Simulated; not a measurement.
# Timings for TaP2: LDA, r²SCAN and more

The system is a crystal of composition TaP2. A run at the r²SCAN level (3 atoms, 12×12×8 k mesh) needed 9.1 s, on 2 threads of an Arm Neoverse V1. Every run below took under ten seconds.

Cell: 3 atoms, space group P-3m1, edges of 3.181, 3.181 and 5.432 Å, angles of 90°, 90° and 120°, 15.87 Å³ per atom. Single points with forces, stress and populations, computed with an electronic-structure code. Settings: a 12×12×8 k mesh; no spin polarisation. Hardware for each run: 2 threads of an Arm Neoverse V1.

| Method | Basis | Gap (eV) | Pressure (GPa) | Largest force (eV/Å) | Wall time | Notes |
| --- | --- | --- | --- | --- | --- | --- |
| LDA | PAW, 420 eV | none | −7.9 | 0.296 | 3.3 s |  |
| PBEsol | PAW, 420 eV | none | −5.2 | 0.088 | 3.4 s |  |
| r²SCAN | PAW, 500 eV | none | −1.2 | 0.299 | 9.1 s | also fields on a grid |

No ratio to LDA is drawn for r²SCAN, since the runs differ in settings.

The r²SCAN run was launched with `dft run input.yaml --threads 2 --pin off --max-ram 2662MiB --backend cpu --events-out ev --progress --plain --runs-dir out`.

Times are wall-clock times, each measured once on a host shared with other jobs, which makes it rough. The times of the program are those of a development build of December 2026. Results belong to these settings; their convergence is not shown here.
